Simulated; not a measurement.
How long does HSE06 take for AgSi18N24?

The system is a supercell of composition AgSi18N24 with a charge of +1 per cell. A run at the HSE06 level (43 atoms, 1×1×1 shifted k mesh) took 16 s, on 8 threads of an Intel Xeon Platinum 8488C (Sapphire Rapids), building on an earlier run. Every run below took under a minute.

Cell: 43 atoms, edges of 7.663, 7.663 and 8.778 Å, angles of 90°, 90° and 120°, 10.38 Å³ per atom. Single points with forces, run with an electronic-structure code. Settings: no spin polarisation. Each run used 8 threads of an Intel Xeon Platinum 8488C (Sapphire Rapids).

Method  Basis                         k mesh         Gap (eV)  Largest force (eV/Å)  Wall time  Notes
PBE     PAW (an earlier set), 420 eV  2×2×2 shifted  3.89      0.176                 4.8 s      started from an earlier run; also populations and analysis of states
r²SCAN  PAW (an earlier set), 500 eV  1×1×1 shifted  4.77      0.131                 3.2 s
HSE06   PAW (an earlier set), 420 eV  1×1×1 shifted  5.75      0.139                 16 s       started from an earlier run; also populations and analysis of states

No ratio to PBE is drawn for r²SCAN or HSE06, since the runs differ in settings.

The HSE06 run was launched with:
    dft run input.yaml --threads 8 --pin off --max-ram 18841MiB --backend cpu --events-out ev --progress --plain --runs-dir out

Times are wall-clock times, each measured once on a shared host, where other jobs can slow it. The times of the program are those of a development build of December 2026. Gaps lie between the cell's highest filled and lowest empty level on the k mesh. The 1×1×1 mesh is coarse, and a denser one would cost more. Results belong to these settings; their convergence is not shown here.
